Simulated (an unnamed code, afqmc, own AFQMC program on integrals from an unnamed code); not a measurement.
CH2Ge: results and run times by method

CH2Ge has 4 atoms, and is taken here as neutral and with spin multiplicity 1. A run at the CCSDTQ/cc-pVDZ level (51 basis functions) took 6.5 s in the unnamed code, on one NVIDIA H100 GPU and 2 threads of an AMD EPYC 7R13 (Zen 3).

Neighbour distances: Ge–C 1.79 Å, C–H 1.09 Å. Single points, computed with the unnamed code.

Method    Basis                    Energy (hartree)  Correlation energy (hartree)  Wall time  Hardware                                            Notes
PBE       cc-pVTZ (101 functions)  −2115.92490       –                             3.7 s      1 thread, AMD EPYC 7R13 (Zen 3)                     unrestricted
r²SCAN    cc-pVTZ (101 functions)  −2116.25436       –                             5.5 s      1 thread, AMD EPYC 7R13 (Zen 3)                     unrestricted
HF        cc-pVTZ (101 functions)  −2114.38393       –                             7.5 s      1 thread, AMD EPYC 7R13 (Zen 3)                     unrestricted
B3LYP     cc-pVTZ (101 functions)  −2116.34564       –                             3.0 s      1 thread, AMD EPYC 7R13 (Zen 3)                     unrestricted
PBE0      cc-pVTZ (101 functions)  −2115.97809       –                             3.1 s      1 thread, AMD EPYC 7R13 (Zen 3)                     unrestricted
ωB97M-V   cc-pVTZ (101 functions)  −2116.15780       –                             11 s       1 thread, AMD EPYC 7R13 (Zen 3)                     unrestricted
B2PLYP    cc-pVTZ (101 functions)  −2115.84627       –                             12 s       1 thread, AMD EPYC 7R13 (Zen 3)                     15 frozen orbitals; unrestricted
RPA@PBE   cc-pVTZ (101 functions)  −2114.80298       −0.45347                      6.5 s      1 thread, AMD EPYC 7R13 (Zen 3)                     15 frozen orbitals; unrestricted
CCSD(T)   cc-pVTZ (101 functions)  −2114.67258       −0.28863                      29 s       1 × NVIDIA H100 + 2 threads, AMD EPYC 7R13 (Zen 3)  15 frozen orbitals; unrestricted
CCSDT(Q)  cc-pVTZ (101 functions)  −2114.67548       −0.29153                      41 s       1 × NVIDIA H100 + 2 threads, AMD EPYC 7R13 (Zen 3)  15 frozen orbitals; unrestricted
CCSDTQ    cc-pVDZ (51 functions)   −2114.54725       −0.25123                      6.5 s      1 × NVIDIA H100 + 2 threads, AMD EPYC 7R13 (Zen 3)  15 frozen orbitals

No ratio to PBE/cc-pVTZ is drawn for the higher levels, because of different hardware or settings or searches for a lower state. ⟨S²⟩ of the unrestricted determinant reaches 0.39, against 0.00 for a pure spin state. CCSDT(Q)/cc-pVTZ lies 2.90 millihartree below CCSD(T)/cc-pVTZ. The T1 diagnostic reaches 0.086, so coupled cluster is less dependable here than usual.

The geometry is the same as above. Single points, run with afqmc (an in-house AFQMC program). Settings: unrestricted; 10 correlated electrons; integrals made beforehand.

Method    Basis                    Energy (hartree)  Hardware                                               Notes
AFQMC/HF  cc-pVDZ (51 functions)   −2114.54601       1 thread, Intel Xeon Platinum 8488C (Sapphire Rapids)  phaseless, with the HF trial state; statistical error 2.59 millihartree
AFQMC/HF  cc-pVTZ (101 functions)  −2114.67287       1 × NVIDIA H100 + 2 threads, AMD EPYC 7R13 (Zen 3)     phaseless, with the HF trial state; statistical error 0.93 millihartree

The CCSDTQ/cc-pVDZ run was launched with:
    dft run in.yaml --threads 2 --pin off --events-out ev --progress --plain --max-ram 16896MiB --backend cuda --devices 0, --max-vram 18GiB

Times are wall-clock times, each measured once on a shared host, where other jobs can slow it. Other jobs may have used the GPU too. The times of the unnamed code are those of a development build of December 2026. Unless noted, its times include a search for a lower state from other starts. The results hold for the settings shown, and need not be converged.
